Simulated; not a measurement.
C2H9B at 11 levels of theory: results, times and hardware

C2H9B has 12 atoms, and is taken here as neutral and with spin multiplicity 1. A run at the CCSD(T)/def2-TZVPP level (219 basis functions) took 81 s, on 2 threads of an Arm Neoverse V1. Every run below took under five minutes.

Neighbour distances: C–C 1.51 Å, C–H 1.09 to 1.12 Å, B–H 1.19 to 1.20 Å. No bond of normal length joins BH3 and C2H6, which come within 1.73 Å. Single points, run with an electronic-structure code. Each run used 2 threads of an Arm Neoverse V1.

Method     Basis                       Energy (hartree)  Correlation energy (hartree)  HOMO–LUMO gap (eV)  Wall time  Notes
LDA        def2-TZVPP (219 functions)  −105.35567        –                             –                   1.8 s
PBE-D4     def2-TZVPP (219 functions)  −106.29651        –                             –                   2.7 s
B97M-V     def2-TZVPP (219 functions)  −106.47912        –                             –                   12 s
r²SCAN-D4  def2-TZVPP (219 functions)  −106.39292        –                             –                   5.5 s
B3LYP-D4   def2-TZVPP (219 functions)  −106.49827        –                             –                   3.3 s
PBE0-D4    def2-TZVPP (219 functions)  −106.32632        –                             8.49                3.7 s
ωB97M-V    def2-TZVPP (219 functions)  −106.38129        –                             –                   10 s
B2PLYP     def2-TZVPP (219 functions)  −106.35420        –                             –                   7.0 s      3 frozen orbitals
MP2        def2-QZVPP (441 functions)  −106.18189        −0.52464                      –                   35 s       3 frozen orbitals
RPA@PBE    def2-TZVPP (219 functions)  −106.52541        −0.90433                      –                   7.0 s      3 frozen orbitals
CCSD(T)    def2-TZVPP (219 functions)  −106.21531        −0.56388                      –                   81 s       3 frozen orbitals

On like hardware and at like settings, B2PLYP/def2-TZVPP took about 2.6 times as long as PBE-D4/def2-TZVPP, RPA@PBE/def2-TZVPP about 2.6 times and CCSD(T)/def2-TZVPP about 30 times. No ratio to PBE-D4/def2-TZVPP is drawn for MP2/def2-QZVPP, since the runs differ in settings.

The CCSD(T)/def2-TZVPP run was launched with:
    dft run in.yaml --threads 2 --pin off --events-out ev --progress --plain --max-ram 4352MiB

Times are wall-clock times, each measured once on a host shared with other jobs, which makes it rough. The times of the program are those of a development build of December 2026. Unless noted, its times include a search for a lower state from other starts. The results hold for the settings shown, and need not be converged.
